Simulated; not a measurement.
# What PBE and PBE0 cost for Nb2N2

Nb2N2 has 4 atoms, and is taken here with a charge of −1 and with spin multiplicity 2. A run at the PBE0-D4/def2-TZVPD level (154 basis functions) needed 11 s, on 4 threads of an Arm Neoverse V1, building on an earlier run. Every run below took under a minute.

Neighbour distances: Nb–Nb 2.69 Å, Nb–N 1.85 Å. Single points, computed with an electronic-structure code. Settings: def2-TZVPD (154 functions); unrestricted; no search from other starts; core potential; started from an earlier run. Each one ran with 4 threads of an Arm Neoverse V1.
- PBE-D4: 10 s; energy −223.47920 hartree
- r²SCAN-D4: 24 s; energy −223.54031 hartree
- PBE0-D4: 11 s; energy −223.37848 hartree

No ratio to PBE-D4 is drawn for r²SCAN-D4 or PBE0-D4, because of a start from an earlier run. The highest filled level lies above zero in at least one run, where the extra charge is then held only by the finite basis. ⟨S²⟩ of the unrestricted determinant reaches 2.08, against 0.75 for a pure spin state.

The PBE0-D4 run was launched with `dft run in.yaml --threads 4 --pin off --events-out ev --progress --plain --max-ram 3916MiB`.

Times are wall-clock times, each measured once on a host shared with other jobs, which makes it rough. The times of the program are those of a development build of December 2026. The results hold for the settings shown, and need not be converged.
